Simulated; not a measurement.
# CF2OSi: results and run times by method

CF2OSi (SMILES O=C=[Si](F)F) has 5 atoms, and is taken here as neutral and with spin multiplicity 3, which need not be its ground state. A run at the PBE0/def2-TZVPD level (200 basis functions) finished in 15 s, on 1 thread of an Arm Neoverse V1. Every run below took under a minute.

Neighbour distances: Si–F 1.63 Å, Si–C 2.22 Å, C–O 1.14 Å. Single point, computed with an electronic-structure code. Settings: def2-TZVPD (200 functions); unrestricted. PBE0 took 15 s on 1 thread of an Arm Neoverse V1. Result: energy −602.20613 hartree.

Another geometry was used too. Neighbour distances: Si–F 1.60 Å, Si–C 1.87 Å, C–O 1.16 Å. Single point, computed with an electronic-structure code. Settings: def2-SVP (74 functions); unrestricted; no search from other starts. r²SCAN-D4 took 7.5 s on 1 thread of an Arm Neoverse V1. Result: energy −601.98952 hartree.

The PBE0/def2-TZVPD run was launched with `dft run input.yaml --threads 1 --pin off --max-ram 2610MiB --events-out events.jsonl --progress --plain --runs-dir runs`.

Times are wall-clock times, each measured once on a host shared with other jobs, which makes it rough. The times of the program are those of a development build of December 2026. Unless noted, its times include a search for a lower state from other starts. Results belong to these settings; their convergence is not shown here.
